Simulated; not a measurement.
# What BLYP and CCSD(T) cost for C4H3F3

C4H3F3 (SMILES FC1=C(F)C(F)C1) has 10 atoms, and is taken here as neutral and with spin multiplicity 1. A run at the CCSD(T)/def2-TZVPP level (259 basis functions) took 6.0 min, on 4 threads of an Arm Neoverse V1. Every run below took under ten minutes.

Neighbour distances: C–F 1.31 to 1.37 Å, C–C 1.33 to 1.56 Å, C–H 1.09 Å. Single points, run with an electronic-structure code. Each one ran with 4 threads of an Arm Neoverse V1.

| Method | Basis | Energy (hartree) | Correlation energy (hartree) | HOMO–LUMO gap (eV) | Dipole (D) | Wall time | Notes |
| --- | --- | --- | --- | --- | --- | --- | --- |
| BLYP-D4 | def2-TZVPP (259 functions) | −453.80961 | – | 5.50 | – | 2.1 s |  |
| revPBE-D4 | def2-TZVPP (259 functions) | −453.76240 | – | 5.56 | – | 2.1 s |  |
| B97M-V | def2-TZVPP (259 functions) | −453.77713 | – | 6.17 | – | 9.5 s |  |
| r²SCAN-D4 | def2-TZVPP (259 functions) | −453.66718 | – | 6.01 | 1.94 | 5.5 s | also forces |
| HSE06-D4 | def2-TZVPP (259 functions) | −453.39933 | – | 7.08 | – | 3.6 s |  |
| PBE0-D4 | def2-TZVPP (259 functions) | −453.41999 | – | 7.87 | – | 3.3 s |  |
| r²SCANh-D4 | def2-TZVPP (259 functions) | −453.64305 | – | 6.88 | – | 5.5 s |  |
| B2PLYP | def2-TZVPP (259 functions) | −453.58182 | – | – | – | 6.5 s | 7 frozen orbitals |
| MP2 | def2-QZVPP (489 functions) | −453.14904 | −1.48320 | – | – | 30 s | 7 frozen orbitals |
| RPA@PBE | def2-TZVPP (259 functions) | −453.66468 | −2.10078 | – | – | 7.0 s | 7 frozen orbitals |
| CCSD(T) | def2-TZVPP (259 functions) | −453.08970 | −1.44347 | – | – | 6.0 min | 7 frozen orbitals |

At the same numerical settings on the same kind of machine, B2PLYP/def2-TZVPP took about 3.0 times as long as BLYP-D4/def2-TZVPP, RPA@PBE/def2-TZVPP about 3.3 times and CCSD(T)/def2-TZVPP about 170 times. No ratio to BLYP-D4/def2-TZVPP is drawn for r²SCAN-D4/def2-TZVPP or MP2/def2-QZVPP, since the runs differ in settings.

The CCSD(T)/def2-TZVPP run was launched with `dft run in.yaml --threads 4 --pin off --events-out ev --progress --plain --max-ram 10444MiB`.

Each time is the wall time of a single run on a host shared with other jobs, which makes it rough. The times of the program are those of a development build of December 2026. Unless noted, its times include a search for a lower state from other starts. The results hold for the settings shown, and need not be converged.
